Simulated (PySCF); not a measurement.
# What BP86 and PBE0 cost for C6H9N2PSi

C6H9N2PSi (SMILES P[SiH2]N=Cc1ccncc1) has 19 atoms, and is taken here as neutral and with spin multiplicity 1. An NMR calculation at the PBE0/pcSseg-1 level (229 basis functions) finished in 55 s in PySCF, on 1 thread of an Arm Neoverse V1. Every run below took under five minutes.

Neighbour distances include: Si–P 2.25 Å, Si–N 1.71 Å, C–N 1.26 to 1.32 Å, C–C 1.38 to 1.46 Å. NMR calculation with field gradients and a triplet excitation, computed with PySCF 2.14.0 (with in-house routines). Settings: pcSseg-1 (229 functions); density fitting. PBE0 took 55 s on 1 thread of an Arm Neoverse V1. Result: mean C shielding 38.3 ppm, mean H shielding 25.38 ppm, HOMO–LUMO gap 5.00 eV.

Neighbour distances include: Si–P 2.25 Å, Si–N 1.71 Å, C–N 1.26 to 1.32 Å, C–C 1.38 to 1.46 Å. NMR calculation, run with PySCF 2.14.0 (with in-house routines). Settings: pcSseg-1 (229 functions); density fitting. BP86 took 85 s on 1 thread of an Arm Neoverse N1. Result: mean C shielding 35.8 ppm, mean H shielding 25.34 ppm, HOMO–LUMO gap 2.90 eV.

Times are wall-clock times, each measured once on a shared host, where other jobs can slow it. Results belong to these settings; their convergence is not shown here.
